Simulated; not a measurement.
# C3H10AlCl: results and run times by method

C3H10AlCl has 15 atoms, and is taken here as neutral and with spin multiplicity 1. A run at the CCSD(T)/def2-TZVPP level (317 basis functions) finished in 4.2 min, on 8 threads of an Arm Neoverse V1.

Neighbour distances: Al–Cl 2.56 Å, Al–C 1.95 to 2.03 Å, Cl–H 1.38 Å, C–H 1.09 to 1.10 Å. The geometry comes from a search for a transition state. Single points, run with an electronic-structure code. Each run used 8 threads of an Arm Neoverse V1.

| Method | Basis | Energy (hartree) | Correlation energy (hartree) | HOMO–LUMO gap (eV) | Wall time | Notes |
| --- | --- | --- | --- | --- | --- | --- |
| BLYP-D4 | def2-TZVPP (317 functions) | −822.99476 | – | – | 2.0 s |  |
| PBE-D4 | def2-TZVPP (317 functions) | −822.56188 | – | – | 2.0 s |  |
| B97M-V | def2-TZVPP (317 functions) | −822.88238 | – | – | 8.0 s |  |
| r²SCAN-D4 | def2-TZVPP (317 functions) | −822.92684 | – | – | 4.0 s |  |
| HF | STO-3G (43 functions) | −811.64695 | – | – | 0.15 s |  |
| B3LYP-D4 | def2-TZVPP (317 functions) | −823.12308 | – | – | 2.6 s |  |
| PBE0-D4 | def2-TZVPP (317 functions) | −822.64577 | – | 8.05 | 3.1 s |  |
| ωB97M-V | def2-TZVPP (317 functions) | −822.92893 | – | – | 8.0 s |  |
| B2PLYP | def2-TZVPP (317 functions) | −822.68340 | – | – | 5.5 s | 13 frozen orbitals |
| MP2 | def2-QZVPP (611 functions) | −821.84420 | −0.91021 | – | 38 s | 13 frozen orbitals |
| RPA@PBE | def2-TZVPP (317 functions) | −822.31310 | −1.45865 | – | 5.5 s | 13 frozen orbitals |
| CCSD(T) | def2-TZVPP (317 functions) | −821.85983 | −0.95165 | – | 4.2 min | 13 frozen orbitals |

At the same numerical settings on the same kind of machine, B2PLYP/def2-TZVPP took about 2.7 times as long as PBE-D4/def2-TZVPP, RPA@PBE/def2-TZVPP about 2.7 times and CCSD(T)/def2-TZVPP about 130 times. No ratio to PBE-D4/def2-TZVPP is drawn for MP2/def2-QZVPP, since the runs differ in settings.

The CCSD(T)/def2-TZVPP run was launched with `dft run in.yaml --threads 8 --pin off --events-out ev --progress --plain --max-ram 19148MiB`.

Each time is the wall time of a single run on a shared host, where other jobs can slow it. The times of the program are those of a development build of December 2026. Unless noted, its times include a search for a lower state from other starts. The results hold for the settings shown, and need not be converged.
